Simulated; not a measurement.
BGeSiH7 at 11 levels of theory: results, times and hardware

BGeSiH7 (SMILES B[SiH2][GeH3]) has 10 atoms, and is taken here as neutral and with spin multiplicity 1. A run at the CCSD(T)/def2-TZVPP level (219 basis functions) finished in 1.9 min, on 2 threads of an Arm Neoverse V1.

Neighbour distances include: Ge–Si 2.40 Å, B–Si 1.98 Å, Ge–H 1.54 Å, Si–H 1.49 Å. Single points, computed with an electronic-structure code. Hardware for each run: 2 threads of an Arm Neoverse V1.

Method     Basis                       Energy (hartree)  Correlation energy (hartree)  HOMO–LUMO gap (eV)  Dipole (D)  Wall time  Notes
LDA        def2-TZVPP (219 functions)  −2390.84222       –                             3.28                –           1.7 s
BLYP-D4    def2-TZVPP (219 functions)  −2395.55995       –                             3.45                –           3.1 s
B97M-V     def2-TZVPP (219 functions)  −2395.07736       –                             3.91                –           15 s
r²SCAN-D4  def2-TZVPP (219 functions)  −2395.46697       –                             3.96                0.16        6.5 s      also forces
BHLYP-D4   def2-TZVPP (219 functions)  −2395.49906       –                             7.36                –           4.5 s
HSE06-D4   def2-TZVPP (219 functions)  −2395.09186       –                             4.64                –           4.6 s
PBE0-D4    def2-TZVPP (219 functions)  −2395.10135       –                             5.41                –           4.0 s
PBE-QIDH   def2-TZVPP (219 functions)  −2394.67775       –                             –                   –           8.0 s      15 frozen orbitals
MP2        def2-QZVPP (426 functions)  −2393.86350       −0.77451                      –                   –           29 s       15 frozen orbitals
RPA@PBE    def2-TZVPP (219 functions)  −2393.89046       −0.90997                      –                   –           6.5 s      15 frozen orbitals
CCSD(T)    def2-TZVPP (219 functions)  −2393.60197       −0.56535                      –                   –           1.9 min    15 frozen orbitals

At the same numerical settings on the same kind of machine, PBE-QIDH/def2-TZVPP took about 4.7 times as long as LDA/def2-TZVPP, RPA@PBE/def2-TZVPP about 3.8 times and CCSD(T)/def2-TZVPP about 65 times. No ratio to LDA/def2-TZVPP is drawn for r²SCAN-D4/def2-TZVPP or MP2/def2-QZVPP, since the runs differ in settings.

The CCSD(T)/def2-TZVPP run was launched with:
    dft run in.yaml --threads 2 --pin off --events-out ev --progress --plain --max-ram 4352MiB

Each time is the wall time of a single run on a host shared with other jobs, which makes it rough. The times of the program are those of a development build of December 2026. Unless noted, its times include a search for a lower state from other starts. The results hold for the settings shown, and need not be converged.
